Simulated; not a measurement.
# The cost of calculations on SnSiH5

SnSiH5 has 7 atoms, and is taken here as neutral and with spin multiplicity 2. A run at the MP2/def2-TZVP level (117 basis functions) finished in 1.9 s, on 1 thread of an Intel Xeon 6975P-C (Granite Rapids). Every run below took under a minute.

Neighbour distances: Sn–Si 2.61 Å, Sn–H 1.74 Å, Si–H 1.49 Å. Single points, run with an electronic-structure code. Settings: def2-TZVP (117 functions); unrestricted; core potential. Hardware for each run: 1 thread of an Intel Xeon 6975P-C (Granite Rapids).

| Method | Energy (hartree) | Correlation energy (hartree) | Wall time | Notes |
| --- | --- | --- | --- | --- |
| PBE | −506.59083 | – | 1.8 s |  |
| HF | −505.16801 | – | 1.3 s |  |
| B3LYP | −506.85997 | – | 2.6 s |  |
| ωB97M-V | −506.66507 | – | 9.9 s |  |
| MP2 | −505.59616 | −0.42813 | 1.9 s | 9 frozen orbitals |

No ratio to PBE is drawn for B3LYP, ωB97M-V or MP2, because of searches for a lower state.

The MP2 run was launched with `dft run run.yaml --threads 1 --pin off --max-ram 3480MiB --events-out events.jsonl --progress --plain --runs-dir runs`.

Each time is the wall time of a single run on a shared host, where other jobs can slow it. The program was a development build of December 2026, and later builds may differ in speed. Unless noted, its times include a search for a lower state from other starts. The results hold for the settings shown, and need not be converged.
